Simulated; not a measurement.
# CH5Cl2Ga at 2 levels of theory: results, times and hardware

CH5Cl2Ga has 9 atoms, and is taken here as neutral and with spin multiplicity 1. A geometry optimisation at the CAM-B3LYP/def2-SVP level (107 basis functions) finished in 37 s, on 4 threads of an Arm Neoverse V2. Every run below took under a minute.

Neighbour distances at the start: Ga–Cl 2.14 to 2.21 Å, Ga–C 1.94 Å, C–H 1.10 Å, H–H 0.72 Å. No bond of normal length joins CH3Cl2Ga and H2, which come within 2.55 Å. Geometry optimisation, run with an electronic-structure code. Settings: def2-SVP (107 functions). CAM-B3LYP took 37 s on 4 threads of an Arm Neoverse V2. Result: energy −2886.00699 hartree, dipole 2.74 D.

Neighbour distances at the start: Ga–Cl 2.15 Å, Ga–C 1.97 Å, C–H 1.10 Å, H–H 0.72 Å. No bond of normal length joins CH3Cl2Ga and H2, which come within 2.25 Å. Geometry optimisation, run with an electronic-structure code. Settings: def2-SVP (107 functions). r²SCAN took 50 s on 4 threads of an Arm Neoverse V1. Result: energy −2885.80673 hartree, dipole 2.91 D.

The CAM-B3LYP run was launched with `dft run input.yaml --threads 4 --pin off --max-ram 5120MiB --backend cpu --events-out ev --progress --plain --runs-dir out`.

Each time is the wall time of a single run on a host shared with other jobs, which makes it rough. The times of the program are those of a development build of December 2026. Unless noted, its times include a search for a lower state from other starts. Results belong to these settings; their convergence is not shown here.
